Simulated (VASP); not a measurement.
# What PBEsol and r²SCAN cost for Ir

The system is a crystal of composition Ir. A relaxation of cell and atoms at the r²SCAN level (2 atoms, 8×8×8 k mesh) needed 13 min in VASP, with 1 MPI rank on an AMD EPYC (Zen 5).

Starting cell: 2 atoms, space group I4_1/amd, edges of 3.606 Å, angles of 97.4°, 97.4° and 137.8°, 14.69 Å³ per atom. Relaxations of cell and atoms, computed with VASP 6.6.1. Settings: an 8×8×8 k mesh; no spin polarisation.

| Method | Basis | Relaxed volume (Å³/atom) | Gap (eV) | Wall time | Hardware |
| --- | --- | --- | --- | --- | --- |
| PBEsol | PAW (Ir), 600 eV | 15.70 | none | 2.7 min | 1 MPI rank, Intel Xeon Platinum 8488C (Sapphire Rapids) |
| r²SCAN | PAW (Ir), 550 eV | 15.99 | none | 13 min | 1 MPI rank, AMD EPYC (Zen 5) |

No cost ratio is given, since the runs differ in hardware and settings. The time of r²SCAN includes a first relaxation with PBE, which took 1.8 min.

Each step of the r²SCAN run was launched with `mpirun -np 1 vasp_std > vasp.out`.

Each time is the wall time of a single run on a shared host, where other jobs can slow it. Results belong to these settings; their convergence is not shown here.
